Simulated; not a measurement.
# BSi2SbH6 at 2 levels of theory: results, times and hardware

BSi2SbH6 (SMILES [SiH2]=[Sb][BH][SiH3]) has 10 atoms, and is taken here as neutral and with spin multiplicity 1. A run at the r²SCAN-D4/def2-SVP level (106 basis functions) needed 1.6 s, on 2 threads of an Intel Xeon 6975P-C (Granite Rapids). Every run below took under ten seconds.

Neighbour distances include: Si–Sb 2.41 Å, B–Sb 2.14 Å, B–Si 1.95 Å, Si–H 1.46 to 1.48 Å. Single points, run with an electronic-structure code. Each run used 2 threads of an Intel Xeon 6975P-C (Granite Rapids).
- r²SCAN-D4 (def2-SVP, 106 functions; no search from other starts; core potential): 1.6 s; energy −847.44160 hartree, HOMO–LUMO gap 2.11 eV
- HF (STO-3G, 56 functions): 0.34 s; energy −6850.37391 hartree

No cost ratio is given, since the runs differ in settings.

The r²SCAN-D4/def2-SVP run was launched with `dft run input.yaml --threads 2 --pin off --max-ram 4350MiB --events-out events.jsonl --progress --plain --runs-dir runs`.

Each time is the wall time of a single run on a shared host, where other jobs can slow it. The program was a development build of December 2026, and later builds may differ in speed. Unless noted, its times include a search for a lower state from other starts. The results hold for the settings shown, and need not be converged.
